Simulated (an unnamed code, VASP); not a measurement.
The cost of calculations on ZrCo3C2

The system is a crystal of composition ZrCo3C2. A relaxation of cell and atoms at the r²SCAN level (6 atoms, 4×4×6 k mesh) finished in 19 min in VASP, with 1 MPI rank on an Intel Xeon.

Starting cell: 6 atoms, space group P6/mmm, edges of 4.836, 4.836 and 3.026 Å, angles of 90°, 90° and 60°, 10.21 Å³ per atom. Relaxation of cell and atoms, run with VASP 6.6.1. Settings: plane waves to 600 eV with PAW (C, Co, Zr_sv); a 4×4×6 k mesh; no spin polarisation. r²SCAN took 19 min with 1 MPI rank on an Intel Xeon. Result: relaxed volume 9.73 Å³/atom, no gap.

The time of r²SCAN includes a first step with PBE, which took 51 s.

Starting cell: 6 atoms, space group P6/mmm, edges of 4.724, 4.724 and 2.978 Å, angles of 90°, 90° and 120°, 9.59 Å³ per atom. Relaxation of cell and atoms, computed with the unnamed code. Settings: plane waves to 420 eV with PAW; a 12×12×12 k mesh; no spin polarisation; PBEsol. Result: relaxed volume 9.56 Å³/atom, no gap.

Each step of the r²SCAN run was launched with:
    mpirun -np 1 vasp_std > vasp.out

Each time is the wall time of a single run on a shared host, where other jobs can slow it. The results hold for the settings shown, and need not be converged.
